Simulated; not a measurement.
# Timings for Ru6: PBE, RPA@PBE and more

Ru6 has 6 atoms, and is taken here with a charge of +1 and with spin multiplicity 2. A run at the RPA@PBE/def2-TZVP level (240 basis functions) finished in 54 s, on 4 threads of an Arm Neoverse V1, building on an earlier run. Every run below took under five minutes.

Neighbour distances: Ru–Ru 2.28 to 2.83 Å. Single points, run with an electronic-structure code. Settings: def2-TZVP (240 functions); unrestricted; no search from other starts; core potential; started from an earlier run. Each run used 4 threads of an Arm Neoverse V1.

| Method | Energy (hartree) | Correlation energy (hartree) | Wall time | Notes |
| --- | --- | --- | --- | --- |
| BLYP-D4 | −569.15698 | – | 32 s |  |
| PBE-D4 | −569.45660 | – | 31 s | also forces |
| r²SCAN-D4 | −569.45537 | – | 1.8 min |  |
| HSE06-D4 | −569.04418 | – | 2.4 min |  |
| PBE0-D4 | −569.04257 | – | 2.7 min |  |
| MP2 | −567.00979 | −2.68382 | 78 s | no frozen orbitals |
| RPA@PBE | −568.05034 | −4.46067 | 54 s | no frozen orbitals |

No ratio to PBE-D4 is drawn for the higher levels, since the runs differ in settings. ⟨S²⟩ of the unrestricted determinant reaches 9.52, against 0.75 for a pure spin state.

The RPA@PBE run was launched with `dft run in.yaml --threads 4 --pin off --events-out ev --progress --plain --max-ram 4787MiB`.

Times are wall-clock times, each measured once on a shared host, where other jobs can slow it. The times of the program are those of a development build of December 2026. Results belong to these settings; their convergence is not shown here.
